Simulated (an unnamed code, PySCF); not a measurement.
Timings for C4H6F4O: CCSD(T) and more

C4H6F4O (SMILES FCCCOC(F)(F)F) has 15 atoms, and is taken here as neutral and with spin multiplicity 1. A run at the CCSD(T)/def2-SVP level (156 basis functions) finished in 89 s in the unnamed code, on 4 threads of an Arm Neoverse V1.

Neighbour distances: C–F 1.33 to 1.37 Å, C–O 1.31 to 1.44 Å, C–C 1.52 Å, C–H 1.09 to 1.10 Å. NMR calculations, computed with PySCF 2.14.0 (with in-house routines). Settings: density fitting. Hardware for each run: 1 thread of an Arm Neoverse V1.

Method   Basis                         Mean C shielding (ppm)  Mean H shielding (ppm)  HOMO–LUMO gap (eV)  Notes
HCTH407  pcSseg-1 (183 functions)      104.0                   27.85                   8.23                also field gradients and fields on a grid
B97-2    MINI (51 functions)           162.5                   27.24                   11.58               continuum solvent, methanol
PBE0     ANO-RCC-VDZP (156 functions)  112.4                   28.12                   9.81

No ratio to HCTH407/pcSseg-1 is drawn for B97-2/MINI or PBE0/ANO-RCC-VDZP, since the runs differ in settings.

Another geometry was used too. Neighbour distances: C–F 1.34 to 1.39 Å, C–O 1.35 to 1.45 Å, C–C 1.52 Å, C–H 1.11 Å. Single points, run with the unnamed code. Each one ran with 4 threads of an Arm Neoverse V1.

Method   Basis                       Energy (hartree)  Correlation energy (hartree)  Wall time  Notes
MP2      def2-TZVPP (363 functions)  −629.75657        −1.89226                      12 s       9 frozen orbitals
CCSD(T)  def2-SVP (156 functions)    −628.65271        −1.54987                      89 s       9 frozen orbitals

No ratio is drawn from the two times, since the runs differ in settings.

Neighbour distances: C–F 1.33 to 1.37 Å, C–O 1.31 to 1.44 Å, C–C 1.52 Å, C–H 1.09 to 1.10 Å. Single point, computed with the unnamed code. Settings: def2-SVP (156 functions); no search from other starts. r²SCAN-D4 took 2.3 s on 4 threads of an Arm Neoverse V1. Result: energy −629.86950 hartree.

The CCSD(T)/def2-SVP run was launched with:
    dft run input.yaml --threads 4 --pin off --max-ram 7830MiB --events-out events.jsonl --progress --plain --runs-dir runs

Each time is the wall time of a single run on a shared host, where other jobs can slow it. The times of the unnamed code are those of a development build of December 2026. Unless noted, its times include a search for a lower state from other starts. The results hold for the settings shown, and need not be converged.
